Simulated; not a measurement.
# What PBE and B2PLYP cost for C4H9NO2

C4H9NO2 (SMILES CN(C)C.O=C=O) has 16 atoms, and is taken here as neutral and with spin multiplicity 1. A run at the B2PLYP/def2-TZVPP level needed 13 s, on 4 threads of an Arm Neoverse V1. Every run below took under a minute.

Neighbour distances: C–O 1.16 Å, C–N 1.44 Å, C–H 1.09 to 1.10 Å. No bond of normal length joins C3H9N and CO2, which come within 2.78 Å. Single points, run with an electronic-structure code. Settings: def2-TZVPP. Hardware for each run: 4 threads of an Arm Neoverse V1.

| Method | Energy (hartree) | Wall time | Notes |
| --- | --- | --- | --- |
| LDA | −360.21387 | 2.3 s |  |
| PBE-D4 | −362.78833 | 4.1 s |  |
| r²SCAN-D4 | −363.01521 | 7.7 s |  |
| B3LYP-D4 | −363.23866 | 5.1 s |  |
| PBE0-D4 | −362.80297 | 5.0 s |  |
| ωB97M-V | −363.06649 | 15 s |  |
| B2PLYP | −362.92899 | 13 s | 7 frozen orbitals |

On like hardware and at like settings, r²SCAN-D4 took about 1.9 times as long as PBE-D4, ωB97M-V about 3.8 times and B2PLYP about 3.2 times.

The B2PLYP run was launched with `dft run input.yaml --threads 4 --pin off --max-ram 10240MiB --backend cpu --events-out ev --progress --plain --runs-dir out`.

Each time is the wall time of a single run on a host shared with other jobs, which makes it rough. The program was a development build of December 2026, and later builds may differ in speed. Unless noted, its times include a search for a lower state from other starts. The results hold for the settings shown, and need not be converged.
